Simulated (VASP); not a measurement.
# The cost of calculations on KTi2BiO6

The system is a crystal of composition KTi2BiO6. A relaxation of cell and atoms at the r²SCAN level (10 atoms, 5×5×5 k mesh) took 23 min in VASP, with 1 MPI rank on an Intel Xeon.

Starting cell: 10 atoms, space group Fm-3m, edges of 5.556 Å, angles of 60°, 12.13 Å³ per atom. Relaxations of cell and atoms, run with VASP 6.6.1. Settings: a 5×5×5 k mesh; no spin polarisation.

| Method | Basis | Relaxed volume (Å³/atom) | Gap (eV) | Wall time | Hardware |
| --- | --- | --- | --- | --- | --- |
| PBEsol | PAW (Bi_d, K_sv, O, Ti_sv), 600 eV | 11.70 | 1.78 | 6.9 min | 1 MPI rank, Intel Xeon Platinum 8481C (Sapphire Rapids) |
| r²SCAN | PAW (Bi_d, K_sv, O, Ti_sv), 660 eV | 11.82 | 2.24 | 23 min | 1 MPI rank, Intel Xeon |

No ratio is drawn from the two times, since the runs differ in hardware and settings. The time of r²SCAN includes a first relaxation with PBE, which took 4.6 min.

Each step of the r²SCAN run was launched with `mpirun -np 1 vasp_std > vasp.out`.

Each time is the wall time of a single run on a host shared with other jobs, which makes it rough. Gaps are read on the k mesh, which can miss the band edges. Results belong to these settings; their convergence is not shown here.
